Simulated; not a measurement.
# Timings for C4H3F3O: r²SCAN, CCSD(T) and more

C4H3F3O (SMILES CC(=C=O)C(F)(F)F) has 11 atoms, and is taken here as neutral and with spin multiplicity 1. A run at the CCSD(T)/def2-SVP level (127 basis functions) took 32 s, on 2 threads of an Intel Xeon at 2.7 GHz. Every run below took under a minute.

Neighbour distances: C–F 1.35 Å, C–O 1.16 Å, C–C 1.33 to 1.51 Å, C–H 1.10 Å. Single points, run with an electronic-structure code. Hardware for each run: 2 threads of an Intel Xeon at 2.7 GHz.

| Method | Basis | Energy (hartree) | Correlation energy (hartree) | HOMO–LUMO gap (eV) | Dipole (D) | Wall time | Notes |
| --- | --- | --- | --- | --- | --- | --- | --- |
| PBE0 | def2-SVPD (196 functions) | −528.05659 | – | 5.75 | 2.36 | 7.2 s | also forces |
| MP2 | def2-TZVPP (290 functions) | −528.20154 | −1.59960 | – | – | 12 s | 8 frozen orbitals |
| CCSD(T) | def2-SVP (127 functions) | −527.28225 | −1.31844 | – | – | 32 s | 8 frozen orbitals |

No ratio to PBE0/def2-SVPD is drawn for MP2/def2-TZVPP or CCSD(T)/def2-SVP, since the runs differ in settings.

Another geometry was used too. Neighbour distances: C–F 1.34 to 1.35 Å, C–O 1.16 Å, C–C 1.30 to 1.51 Å, C–H 1.08 to 1.09 Å. Single point, run with an electronic-structure code. Settings: def2-SVP (127 functions); no search from other starts. r²SCAN-D4 took 3.3 s on 2 threads of an Intel Xeon at 2.7 GHz. Result: energy −528.31599 hartree.

The CCSD(T)/def2-SVP run was launched with `dft run input.yaml --threads 2 --pin off --max-ram 4350MiB --events-out events.jsonl --progress --plain --runs-dir runs`.

Each time is the wall time of a single run on a shared host, where other jobs can slow it. The program was a development build of December 2026, and later builds may differ in speed. Unless noted, its times include a search for a lower state from other starts. The results hold for the settings shown, and need not be converged.
